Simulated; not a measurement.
# Timings for C4H6Li: HF and r²SCAN

C4H6Li has 11 atoms, and is taken here with a charge of +1 and with spin multiplicity 1. A run at the r²SCAN-D4/def2-SVP level (95 basis functions) needed 1.3 s, on 2 threads of an Arm Neoverse V2. Every run below took under ten seconds.

Neighbour distances: C–C 1.47 to 1.53 Å, Li–C 2.08 Å, C–H 1.07 to 1.09 Å. Single points, run with an electronic-structure code. Hardware for each run: 2 threads of an Arm Neoverse V2.

| Method | Basis | Energy (hartree) | Wall time | Notes |
| --- | --- | --- | --- | --- |
| r²SCAN-D4 | def2-SVP (95 functions) | −163.06233 | 1.3 s | no search from other starts |
| HF | STO-3G (31 functions) | −160.20365 | 0.10 s |  |

No ratio is drawn from the two times, since the runs differ in settings.

The r²SCAN-D4/def2-SVP run was launched with `dft run input.yaml --threads 2 --pin off --max-ram 4350MiB --events-out events.jsonl --progress --plain --runs-dir runs`.

Each time is the wall time of a single run on a shared host, where other jobs can slow it. The times of the program are those of a development build of December 2026. Unless noted, its times include a search for a lower state from other starts. Results belong to these settings; their convergence is not shown here.
